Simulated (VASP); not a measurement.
# What PBE and r²SCAN cost for UNi4Sn

The system is a crystal of composition UNi4Sn. A run at the r²SCAN level (6 atoms, 8×8×8 k mesh) finished in 35 min in VASP, with 4 MPI ranks on an Intel Xeon Platinum 8488C (Sapphire Rapids).

Cell: 6 atoms, space group F-43m, edges of 4.989 Å, angles of 60°, 14.64 Å³ per atom. Single points with forces and stress, run with VASP 6.6.1. Settings: an 8×8×8 k mesh.

| Method | Basis | Gap (eV) | Pressure (GPa) | Largest force (eV/Å) | Wall time | Hardware | Notes |
| --- | --- | --- | --- | --- | --- | --- | --- |
| PBE | PAW (Ni, Sn_d, U), 600 eV | none | −0.9 | 0.077 | 10 min | 1 MPI rank, Intel Xeon Platinum 8375C (Ice Lake) | no spin polarisation |
| r²SCAN | PAW (Ni, Sn_d, U), 800 eV | none | −5.8 | 0.061 | 35 min | 4 MPI ranks, Intel Xeon Platinum 8488C (Sapphire Rapids) | spin-polarised; also populations |

No ratio is drawn from the two times, since the runs differ in hardware and settings. The time of r²SCAN includes a first step with PBE, which took 13 min.

Each step of the r²SCAN run was launched with `mpirun -np 4 vasp_std > vasp.out`.

Times are wall-clock times, each measured once on a host shared with other jobs, which makes it rough. Some runs may not have reached the lowest state. Results belong to these settings; their convergence is not shown here.
